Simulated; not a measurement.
# ZrZn2Te4: results and run times by method

The system is a crystal of composition ZrZn2Te4. A relaxation of cell and atoms at the r²SCAN+rVV10 level (7 atoms, 6×6×6 k mesh) finished in 2.0 min, on 4 threads of an Arm Neoverse V2.

Starting cell: 7 atoms, space group R-3m, edges of 14.528 Å, angles of 16°, 28.96 Å³ per atom. Relaxation of cell and atoms, computed with an electronic-structure code. Settings: plane waves to 500 eV with PAW; a 6×6×6 k mesh; no spin polarisation. r²SCAN+rVV10 took 2.0 min on 4 threads of an Arm Neoverse V2. Result: relaxed volume 30.15 Å³/atom, no gap.

Starting cell: 7 atoms, space group P1, edges of 14.561, 14.570 and 14.517 Å, angles of 16°, 16.1° and 15.9°, 29.08 Å³ per atom. Relaxation of cell and atoms, computed with an electronic-structure code. Settings: plane waves to 420 eV with PAW; a 6×6×6 k mesh; no spin polarisation. PBEsol took 2.4 min on 4 threads of an Arm Neoverse V2. Result: relaxed volume 29.02 Å³/atom, no gap.

The r²SCAN+rVV10 run was launched with `dft run input.yaml --threads 4 --pin off --max-ram 4608MiB --backend cpu --events-out ev --progress --plain --runs-dir out`.

Times are wall-clock times, each measured once on a host shared with other jobs, which makes it rough. The times of the program are those of a development build of December 2026. The results hold for the settings shown, and need not be converged.
